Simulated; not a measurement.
BSi3NH10: results and run times by method

BSi3NH10 (SMILES B[SiH]([SiH3])N[SiH3]) has 15 atoms, and is taken here as neutral and with spin multiplicity 1. A run at the r²SCAN-D4/def2-SVP level (132 basis functions) finished in 1.4 s, on 2 threads of an Intel Xeon 6975P-C (Granite Rapids). Every run below took under ten seconds.

Neighbour distances include: Si–Si 2.34 Å, Si–N 1.73 to 1.75 Å, B–Si 1.94 Å, Si–H 1.46 to 1.49 Å. Single points, computed with an electronic-structure code. Each one ran with 2 threads of an Intel Xeon 6975P-C (Granite Rapids).

Method     Basis                     Energy (hartree)  HOMO–LUMO gap (eV)  Wall time  Notes
r²SCAN-D4  def2-SVP (132 functions)  −953.60544        2.61                1.4 s      no search from other starts
HF         STO-3G (47 functions)     −940.76608        –                   0.18 s

No cost ratio is given, since the runs differ in settings.

The r²SCAN-D4/def2-SVP run was launched with:
    dft run input.yaml --threads 2 --pin off --max-ram 5220MiB --events-out events.jsonl --progress --plain --runs-dir runs

Each time is the wall time of a single run on a shared host, where other jobs can slow it. The program was a development build of December 2026, and later builds may differ in speed. Unless noted, its times include a search for a lower state from other starts. The results hold for the settings shown, and need not be converged.
